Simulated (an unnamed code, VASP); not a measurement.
# Timings for Ti19Al: r²SCAN

The system is a slab of composition Ti19Al. A relaxation of the atoms at the r²SCAN+rVV10 level (20 atoms, 9×9×1 k mesh) took 6.1 min in the unnamed code, on 4 threads of an AMD EPYC 7R43 (Zen 3).

Starting cell: 20 atoms, edges of 5.848, 5.848 and 21.276 Å, angles of 90°, 90° and 120°. Relaxation of the atoms, run with the unnamed code. Further output: fields on a grid. Settings: plane waves to 500 eV with PAW (an earlier set); a 9×9×1 k mesh; no spin polarisation. r²SCAN+rVV10 took 6.1 min on 4 threads of an AMD EPYC 7R43 (Zen 3). Result: no gap.

Another structure of this composition: 20 atoms, edges of 5.872, 5.872 and 21.315 Å, angles of 90°, 90° and 120°. Single point with forces and stress, computed with VASP 6.6.1. Settings: plane waves to 400 eV with PAW (Al, Ti_sv); a 12×12×1 k mesh; no spin polarisation; PBE. Result: no gap, largest force 0.020 eV/Å.

The r²SCAN+rVV10 run was launched with `dft run input.yaml --threads 4 --pin off --max-ram 10240MiB --backend cpu --events-out ev --progress --plain --runs-dir out`.

Each time is the wall time of a single run on a shared host, where other jobs can slow it. The unnamed code was a development build of December 2026, and later builds may differ in speed. The results hold for the settings shown, and need not be converged.
